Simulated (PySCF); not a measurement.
# Timings for C5H6NO2: ωB97X-D and PBE0

C5H6NO2 (SMILES COC([O-])=CCC#N) has 14 atoms, and is taken here with a charge of −1 and with spin multiplicity 1. An NMR calculation at the PBE0/pcSseg-1 level (166 basis functions) needed 28 s in PySCF, on 1 thread of an AMD EPYC 7R43 (Zen 3). Every run below took under a minute.

Neighbour distances: C–O 1.28 to 1.56 Å, C–N 1.17 Å, C–C 1.34 to 1.44 Å, C–H 1.13 to 1.21 Å. TDDFT calculation with polarisability, computed with PySCF 2.14.0 (with in-house routines). Settings: def2-SVPD (214 functions); density fitting. ωB97X-D (5 singlets and 2 triplets) took 46 s on 1 thread of an AMD EPYC 7R43 (Zen 3). Result: lowest singlet excitation 3.90 eV, HOMO–LUMO gap 7.68 eV.

The geometry is the same as above. NMR calculation with field gradients, computed with PySCF 2.14.0 (with in-house routines). Settings: pcSseg-1 (166 functions); density fitting. PBE0 took 28 s on 1 thread of an AMD EPYC 7R43 (Zen 3). Result: mean C shielding 93.9 ppm, mean H shielding 26.72 ppm, HOMO–LUMO gap 4.89 eV.

Each time is the wall time of a single run on a host shared with other jobs, which makes it rough. The results hold for the settings shown, and need not be converged.
